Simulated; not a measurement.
# Mg3H6 at 4 levels of theory: results, times and hardware

Mg3H6 has 9 atoms, and is taken here with a charge of +1 and with spin multiplicity 2. A run at the PBE0-D4/def2-TZVP level (132 basis functions) took 1.9 s, on 4 threads of an Arm Neoverse V2, building on an earlier run. Every run below took under ten seconds.

Neighbour distances: Mg–Mg 2.62 to 3.15 Å, Mg–H 1.70 to 2.01 Å. Single points, run with an electronic-structure code. Settings: unrestricted; no search from other starts. Each run used 4 threads of an Arm Neoverse V2.

| Method | Basis | Energy (hartree) | Wall time | Notes |
| --- | --- | --- | --- | --- |
| PBE-D4 | def2-TZVP (132 functions) | −603.09124 | 1.7 s | started from an earlier run |
| r²SCAN-D4 | def2-TZVP (132 functions) | −603.39779 | 3.8 s | started from an earlier run |
| PBE0-D4 | def2-TZVP (132 functions) | −603.14371 | 1.9 s | started from an earlier run |
| PBE0-DH | STO-3G (33 functions) | −595.57424 | 2.7 s | 3 frozen orbitals; also forces |

No ratio to PBE-D4/def2-TZVP is drawn for r²SCAN-D4/def2-TZVP, PBE0-D4/def2-TZVP or PBE0-DH/STO-3G, because of different settings or a start from an earlier run.

The PBE0-D4/def2-TZVP run was launched with `dft run in.yaml --threads 4 --pin off --events-out ev --progress --plain --max-ram 3916MiB`.

Times are wall-clock times, each measured once on a shared host, where other jobs can slow it. The times of the program are those of a development build of December 2026. Results belong to these settings; their convergence is not shown here.
